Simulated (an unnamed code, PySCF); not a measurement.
# C5H4F4: results and run times by method

C5H4F4 (SMILES C=CC(F)=CC(F)(F)F) has 13 atoms, and is taken here as neutral and with spin multiplicity 1. A run at the CCSD(T)/def2-SVP level (146 basis functions) took 47 s in the unnamed code, on 4 threads of an Arm Neoverse V2.

Neighbour distances: C–F 1.34 to 1.36 Å, C–C 1.35 to 1.49 Å, C–H 1.10 Å. Single points, run with the unnamed code. Each one ran with 4 threads of an Arm Neoverse V2.

| Method | Basis | Energy (hartree) | Correlation energy (hartree) | Wall time | Notes |
| --- | --- | --- | --- | --- | --- |
| MP2 | def2-TZVPP (335 functions) | −591.41228 | −1.77662 | 8.1 s | 9 frozen orbitals |
| CCSD(T) | def2-SVP (146 functions) | −590.39138 | −1.46836 | 47 s | 9 frozen orbitals |

No cost ratio is given, since the runs differ in settings.

Another geometry was used too. Neighbour distances: C–F 1.33 to 1.34 Å, C–C 1.34 to 1.49 Å, C–H 1.09 Å. NMR calculation, computed with PySCF 2.14.0 (with in-house routines). Settings: pcSseg-1 (173 functions); density fitting; ωB97X-D. Result: mean C shielding 49.2 ppm, mean H shielding 25.25 ppm, HOMO–LUMO gap 9.30 eV.

Another geometry was used too. Neighbour distances: C–F 1.33 to 1.35 Å, C–C 1.33 to 1.49 Å, C–H 1.08 Å. Single point, run with the unnamed code. Settings: def2-SVP (146 functions); no search from other starts. r²SCAN-D4 took 1.5 s on 4 threads of an Arm Neoverse V2. Result: energy −591.54964 hartree.

The CCSD(T)/def2-SVP run was launched with `dft run input.yaml --threads 4 --pin off --max-ram 7830MiB --events-out events.jsonl --progress --plain --runs-dir runs`.

Times are wall-clock times, each measured once on a host shared with other jobs, which makes it rough. The times of the unnamed code are those of a development build of December 2026. Unless noted, its times include a search for a lower state from other starts. The results hold for the settings shown, and need not be converged.
